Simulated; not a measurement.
# The cost of calculations on Al7N7

Al7N7 has 14 atoms, and is taken here as neutral and with spin multiplicity 3, which need not be its ground state. A run at the PBE0-D4/def2-TZVP level (476 basis functions) took 30 s, on one NVIDIA H100 GPU and 2 threads of an AMD EPYC 7R13 (Zen 3).

Neighbour distances: Al–Al 2.48 to 2.77 Å, Al–N 1.73 to 2.00 Å. Single points, run with an electronic-structure code. Settings: unrestricted; no search from other starts. Each run used one NVIDIA H100 GPU and 2 threads of an AMD EPYC 7R13 (Zen 3).

| Method | Basis | Energy (hartree) | Dipole (D) | Wall time | Notes |
| --- | --- | --- | --- | --- | --- |
| PBE-D4 | def2-TZVP (476 functions) | −2079.40251 | – | 19 s | density fitting; started from an earlier run |
| CAM-B3LYP | def2-SVPD (308 functions) | −2079.52264 | 8.65 | 38 s | also forces |
| PBE0-D4 | def2-TZVP (476 functions) | −2079.50240 | – | 30 s | density fitting |

No ratio to PBE-D4/def2-TZVP is drawn for CAM-B3LYP/def2-SVPD or PBE0-D4/def2-TZVP, since the runs differ in settings. A busy host probably lengthened the runs of PBE-D4/def2-TZVP and PBE0-D4/def2-TZVP.

The PBE0-D4/def2-TZVP run was launched with `dft run in.yaml --threads 2 --pin off --events-out ev --progress --plain --max-ram 32768MiB --backend cuda --devices 0, --max-vram 18GiB`.

Each time is the wall time of a single run on a host shared with other jobs, which makes it rough. Other jobs may have used the GPU too. The program was a development build of December 2026, and later builds may differ in speed. The results hold for the settings shown, and need not be converged.
